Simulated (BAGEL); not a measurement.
# CH6BNP at 3 levels of theory: results, times and hardware

CH6BNP has 10 atoms, and is taken here with a charge of +1 and with spin multiplicity 1. A run at the B3LYP/cc-pVDZ level (90 basis functions) took 17 s in BAGEL, on 1 thread of an Arm Neoverse N1. Every run below took under a minute.

Neighbour distances include: B–P 2.02 Å, C–N 1.39 Å, B–N 1.30 Å, P–H 1.39 Å. Single points, run with BAGEL 1.2.2. Settings: cc-pVDZ (90 functions); density fitting with qzvpp-jkfit. Each one ran with 1 thread of an Arm Neoverse N1.
- HF: 2.9 s; energy −460.88740 hartree, HOMO–LUMO gap 9.18 eV
- B3LYP: 17 s; energy −462.35163 hartree, HOMO–LUMO gap 2.84 eV
- PBE0: 16 s; energy −462.04266 hartree, HOMO–LUMO gap 3.19 eV

No ratio to HF is drawn for B3LYP or PBE0, because of a very short run.

The B3LYP run was launched with `BAGEL_NUM_THREADS=1 BAGEL job.json > job.out`.

Times are wall-clock times, each measured once on a host shared with other jobs, which makes it rough. Results belong to these settings; their convergence is not shown here.
